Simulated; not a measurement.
# What PBE and HSE06 cost for CaCl2

The system is a crystal of composition CaCl2. A run at the HSE06 level (6 atoms, 4×4×4 k mesh) finished in 18 min, on 1 thread of an Intel Xeon Platinum 8375C (Ice Lake).

Cell: 6 atoms, space group Cmc2_1, edges of 4.980, 4.980 and 6.744 Å, angles of 90°, 90° and 91.6°, 27.87 Å³ per atom. Single points with forces, stress, bands on a path, DOS, populations and fields on a grid, computed with an electronic-structure code. Settings: plane waves to 420 eV with PAW; no spin polarisation. Each one ran with 1 thread of an Intel Xeon Platinum 8375C (Ice Lake).
- PBE (6×6×4 mesh; also Bader charges): 1.8 min; gap 4.96 eV, pressure 0.0 GPa, largest force 0.002 eV/Å
- HSE06 (4×4×4 mesh): 18 min; gap 6.25 eV, pressure −0.4 GPa, largest force 0.013 eV/Å

No cost ratio is given, since the runs differ in settings.

The HSE06 run was launched with `dft run input.yaml --threads 1 --pin off --max-ram 2560MiB --backend cpu --events-out ev --progress --plain --runs-dir out`.

Each time is the wall time of a single run on a shared host, where other jobs can slow it. The times of the program are those of a development build of December 2026. Gaps are read on the k mesh, which can miss the band edges. The results hold for the settings shown, and need not be converged.
